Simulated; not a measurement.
What PBE and CCSD(T) cost for ZrSiH3O4I3

ZrSiH3O4I3 has 12 atoms, and is taken here as neutral and with spin multiplicity 1. A run at the CCSD(T)/def2-TZVPP level finished in 3.2 min, on one NVIDIA H100 GPU and 2 threads of an AMD EPYC 7R13 (Zen 3). Every run below took under five minutes.

Neighbour distances: Si–I 2.45 Å, Zr–O 1.91 to 1.99 Å, Si–O 1.61 Å, O–H 0.96 Å. Single points, run with an electronic-structure code. Settings: def2-TZVPP; core potential.

Method     Energy (hartree)  Dipole (D)  Wall time  Hardware                                            Notes
LDA        −1528.36277       4.16        1.5 s      8 threads, AMD EPYC 9R45 (Zen 5)                    also forces
PBE-D4     −1532.52966       4.09        2.0 s      8 threads, AMD EPYC 9R45 (Zen 5)                    also forces
B97M-V     −1532.78854       3.95        6.7 s      8 threads, AMD EPYC 9R45 (Zen 5)                    also forces
r²SCAN-D4  −1533.20767       4.15        3.4 s      8 threads, AMD EPYC 9R45 (Zen 5)                    also forces
B3LYP-D4   −1533.34011       4.05        5.2 s      8 threads, AMD EPYC 9R45 (Zen 5)                    also forces
PBE0-D4    −1532.59654       4.07        5.0 s      8 threads, AMD EPYC 9R45 (Zen 5)                    also forces
ωB97M-V    −1532.76517       4.12        9.2 s      8 threads, AMD EPYC 9R45 (Zen 5)                    also forces
B2PLYP     −1532.10555       –           6.6 s      8 threads, AMD EPYC 9R45 (Zen 5)
MP2        −1530.17745       –           5.3 s      8 threads, AMD EPYC 9R45 (Zen 5)
CCSD(T)    −1530.16997       –           3.2 min    1 × NVIDIA H100 + 2 threads, AMD EPYC 7R13 (Zen 3)

At the same numerical settings on the same kind of machine, r²SCAN-D4 took about 1.6 times as long as PBE-D4, and ωB97M-V about 4.5 times. No ratio to PBE-D4 is drawn for B2PLYP, MP2 or CCSD(T), since the runs differ in hardware or settings.

The MP2 run was launched with:
    dft run input.yaml --threads 8 --pin off --max-ram 18432MiB --backend cpu --events-out ev --progress --plain --runs-dir out

Each time is the wall time of a single run on a shared host, where other jobs can slow it. Other jobs may have used the GPU too. The program was a development build of December 2026, and later builds may differ in speed. Unless noted, its times include a search for a lower state from other starts. Results belong to these settings; their convergence is not shown here.
